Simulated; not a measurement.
# The cost of calculations on CH3FOS2W

CH3FOS2W has 9 atoms, and is taken here with a charge of +1 and with spin multiplicity 2. A run at the PBE0/def2-SVPD level (179 basis functions) took 20 s, on 2 threads of an Arm Neoverse V2. Every run below took under a minute.

Neighbour distances include: W–S 2.13 Å, W–F 1.86 Å, W–O 1.83 Å, C–O 1.40 Å. Single point, computed with an electronic-structure code. Settings: def2-SVPD (179 functions); unrestricted; core potential. PBE0 took 20 s on 2 threads of an Arm Neoverse V2. Result: energy −1077.40065 hartree.

Another geometry was used too. Neighbour distances include: W–S 2.12 Å, W–F 1.85 Å, W–O 1.83 Å, C–O 1.41 Å. Single point with forces, computed with an electronic-structure code. Settings: def2-TZVPD (279 functions); unrestricted; core potential. ωB97X took 24 s on 8 threads of an Arm Neoverse V1. Result: energy −1078.38058 hartree.

The PBE0/def2-SVPD run was launched with `dft run input.yaml --threads 2 --pin off --max-ram 5220MiB --events-out events.jsonl --progress --plain --runs-dir runs`.

Times are wall-clock times, each measured once on a shared host, where other jobs can slow it. The times of the program are those of a development build of December 2026. Unless noted, its times include a search for a lower state from other starts. Results belong to these settings; their convergence is not shown here.
